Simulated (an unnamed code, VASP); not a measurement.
# How long does r²SCAN take for RaSi2?

The system is a crystal of composition RaSi2. A run at the r²SCAN level (6 atoms, 8×8×8 k mesh) needed 66 min in VASP, with 1 MPI rank on an Intel Xeon.

Starting cell: 6 atoms, space group I4_1/amd, edges of 7.861 Å, angles of 145°, 145° and 50.4°, 26.55 Å³ per atom. Relaxation at fixed volume, run with the unnamed code. Settings: plane waves to 600 eV with PAW; an 8×8×8 k mesh; no spin polarisation; PBEsol. Result: no gap.

Another cell: 6 atoms, space group Fddd, edges of 7.978, 7.978 and 7.949 Å, angles of 144.6°, 144.6° and 51.3°, 28.04 Å³ per atom. Single point with forces and stress, run with VASP 6.6.1. Settings: plane waves to 550 eV with PAW (Ra_sv, Si); an 8×8×8 k mesh; no spin polarisation. r²SCAN took 66 min with 1 MPI rank on an Intel Xeon. Result: no gap, pressure 0.0 GPa.

The time of r²SCAN includes a first step with PBE, which took 15 min.

Each step of the r²SCAN run was launched with `mpirun -np 1 vasp_std > vasp.out`.

Times are wall-clock times, each measured once on a host shared with other jobs, which makes it rough. Results belong to these settings; their convergence is not shown here.
